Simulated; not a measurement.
# Timings for Ge2Cl2: PBE, PBE0 and more

Ge2Cl2 has 4 atoms, and is taken here with a charge of +1 and with spin multiplicity 2. A run at the PBE0-D4/def2-TZVP level (170 basis functions) took 4.6 s, on 4 threads of an Arm Neoverse V2. Every run below took under ten seconds.

Neighbour distances: Ge–Ge 2.53 Å, Ge–Cl 2.47 Å. Single points, run with an electronic-structure code. Settings: def2-TZVP (170 functions); unrestricted; no search from other starts. Each one ran with 4 threads of an Arm Neoverse V2.
- PBE-D4 (started from an earlier run): 2.2 s; energy −5073.24920 hartree
- r²SCAN-D4 (started from an earlier run): 6.5 s; energy −5074.14951 hartree
- PBE0-D4: 4.6 s; energy −5073.40965 hartree

No ratio to PBE-D4 is drawn for r²SCAN-D4 or PBE0-D4, because of different settings or a start from an earlier run.

The PBE0-D4 run was launched with `dft run in.yaml --threads 4 --pin off --events-out ev --progress --plain --max-ram 4787MiB`.

Each time is the wall time of a single run on a shared host, where other jobs can slow it. The program was a development build of December 2026, and later builds may differ in speed. The results hold for the settings shown, and need not be converged.
